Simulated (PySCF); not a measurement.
# The cost of calculations on C4H7AlN

C4H7AlN (SMILES [AlH3-][n]1cccc1) has 13 atoms, and is taken here with a charge of −1 and with spin multiplicity 1. An NMR calculation at the PBE0/pcSseg-1 level (144 basis functions) needed 15 s in PySCF, on 1 thread of an Intel Xeon Platinum 8488C (Sapphire Rapids). Every run below took under a minute.

Neighbour distances include: Al–N 1.90 Å, C–N 1.36 Å, C–C 1.37 to 1.41 Å, Al–H 1.60 to 1.61 Å. NMR calculations with field gradients, run with PySCF 2.14.0 (with in-house routines). Settings: density fitting. Each run used 1 thread of an Intel Xeon Platinum 8488C (Sapphire Rapids).
- BP86 (MINI, 41 functions): 4.1 s; mean C shielding 121.9 ppm, mean H shielding 26.56 ppm, HOMO–LUMO gap 5.93 eV
- PBE0 (pcSseg-1, 144 functions): 15 s; mean C shielding 69.0 ppm, mean H shielding 26.25 ppm, HOMO–LUMO gap 7.00 eV

No ratio is drawn from the two times, since the runs differ in settings.

Times are wall-clock times, each measured once on a shared host, where other jobs can slow it. Results belong to these settings; their convergence is not shown here.
